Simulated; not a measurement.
# What r²SCAN and PBE0 cost for CuAlSO

CuAlSO (SMILES [S-][Al+][O][Cu]) has 4 atoms, and is taken here as neutral and with spin multiplicity 3, which need not be its ground state. A run at the PBE0/def2-TZVPD level (177 basis functions) took 95 s, on 1 thread of an Arm Neoverse V1. Every run below took under five minutes.

Neighbour distances: Cu–O 1.80 Å, Al–S 2.02 Å, Al–O 1.67 Å. Single point, run with an electronic-structure code. Settings: def2-TZVPD (177 functions); unrestricted. PBE0 took 95 s on 1 thread of an Arm Neoverse V1. Result: energy −2355.85039 hartree.

Another geometry was used too. Neighbour distances: Cu–O 1.74 Å, Al–S 2.07 Å, Al–O 1.63 Å. Single point, run with an electronic-structure code. Settings: def2-SVP (81 functions); unrestricted; no search from other starts. r²SCAN-D4 took 1.8 min on 1 thread of an Arm Neoverse V1. Result: energy −2355.77606 hartree.

The PBE0/def2-TZVPD run was launched with `dft run input.yaml --threads 1 --pin off --max-ram 2610MiB --events-out events.jsonl --progress --plain --runs-dir runs`.

Times are wall-clock times, each measured once on a shared host, where other jobs can slow it. The program was a development build of December 2026, and later builds may differ in speed. Unless noted, its times include a search for a lower state from other starts. The results hold for the settings shown, and need not be converged.
